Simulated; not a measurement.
# How long does CCSD(T) take for C4H12GaN?

C4H12GaN (SMILES CCC[N](C)[GaH2]) has 18 atoms, and is taken here as neutral and with spin multiplicity 1. A run at the CCSD(T)/def2-SVP level (162 basis functions) took 62 s, on 4 threads of an Arm Neoverse V2.

Neighbour distances include: Ga–N 1.84 Å, C–N 1.45 to 1.46 Å, C–C 1.53 to 1.54 Å, Ga–H 1.57 Å. Single points, run with an electronic-structure code. Each one ran with 4 threads of an Arm Neoverse V2.

| Method | Basis | Energy (hartree) | Correlation energy (hartree) | Wall time | Notes |
| --- | --- | --- | --- | --- | --- |
| MP2 | def2-TZVPP (371 functions) | −2137.38253 | −1.15861 | 12 s | 14 frozen orbitals |
| CCSD(T) | def2-SVP (162 functions) | −2136.81480 | −1.06937 | 62 s | 14 frozen orbitals |

No cost ratio is given, since the runs differ in settings.

Another geometry was used too. Neighbour distances include: Ga–N 1.82 Å, C–N 1.45 Å, C–C 1.52 to 1.54 Å, Ga–H 1.55 Å. Single point, computed with an electronic-structure code. Settings: def2-SVP (162 functions); no search from other starts. r²SCAN-D4 took 2.7 s on 4 threads of an Arm Neoverse V2. Result: energy −2138.70445 hartree.

The CCSD(T)/def2-SVP run was launched with `dft run input.yaml --threads 4 --pin off --max-ram 7830MiB --events-out events.jsonl --progress --plain --runs-dir runs`.

Each time is the wall time of a single run on a shared host, where other jobs can slow it. The program was a development build of December 2026, and later builds may differ in speed. Unless noted, its times include a search for a lower state from other starts. The results hold for the settings shown, and need not be converged.
